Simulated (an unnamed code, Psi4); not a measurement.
# MgHS at 15 levels of theory: results, times and hardware

MgHS has 3 atoms, and is taken here with a charge of +1 and with spin multiplicity 1.

Neighbour distances: Mg–S 2.33 Å, S–H 1.35 Å. Single points, computed with the unnamed code. Settings: STO-3G (19 functions). Each run used 1 thread of an Arm Neoverse V1.

| Method | Energy (hartree) | Correlation energy (hartree) | Wall time | Notes |
| --- | --- | --- | --- | --- |
| PBE | −591.45297 | – | 0.89 s |  |
| revPBE | −591.65395 | – | 0.89 s |  |
| r²SCAN | −591.72446 | – | 2.2 s |  |
| HF | −590.73227 | – | 0.10 s |  |
| HSE06 | −591.52766 | – | 1.1 s |  |
| PBE0 | −591.53918 | – | 0.88 s |  |
| ωB97M-V | −591.83078 | – | 16 s |  |
| B2PLYP | −591.50490 | – | 1.3 s | 6 frozen orbitals |
| MP2 | −590.78986 | −0.05759 | 0.12 s | 6 frozen orbitals |
| RPA@PBE | −590.85442 | −0.13700 | 1.4 s | 6 frozen orbitals |
| CCSD(T) | −590.80868 | −0.07641 | 0.20 s | 6 frozen orbitals |
| CCSDT | −590.80883 | −0.07656 | 0.46 s | 6 frozen orbitals |
| CCSDT(Q) | −590.80892 | −0.07665 | 0.68 s | 6 frozen orbitals |
| CCSDTQ | −590.80888 | −0.07661 | 11 s | 6 frozen orbitals |
| full CI | −590.80888 | – | 4.2 s | 6 frozen orbitals |

With matching settings and hardware, B2PLYP took about 0.61 times as long as r²SCAN, RPA@PBE about 0.62 times and full CI about 1.9 times. A ratio under one can come from fewer iterations or a quieter host. No ratio to r²SCAN is drawn for some of the others, because of different settings or a very short run. CCSDTQ lies 0.20 millihartree below CCSD(T).

The geometry is the same as above. Single points with forces, computed with Psi4 1.11. Settings: def2-TZVPPD (103 functions). Each run used 1 thread of an Intel Xeon Platinum 8488C (Sapphire Rapids).

| Method | Energy (hartree) | HOMO–LUMO gap (eV) |
| --- | --- | --- |
| revPBE | −598.51544 | 1.20 |
| r²SCAN | −598.57242 | 1.72 |
| PBE0 | −598.38109 | 2.95 |

With matching settings and hardware, PBE0 took about as long as revPBE. No ratio to revPBE is drawn for r²SCAN, since the runs differ in settings.

The PBE0/def2-TZVPPD run was launched with `python run.py`.

Each time is the wall time of a single run on a host shared with other jobs, which makes it rough. The unnamed code was a development build of December 2026, and later builds may differ in speed. Unless noted, its times include a search for a lower state from other starts. The results hold for the settings shown, and need not be converged.
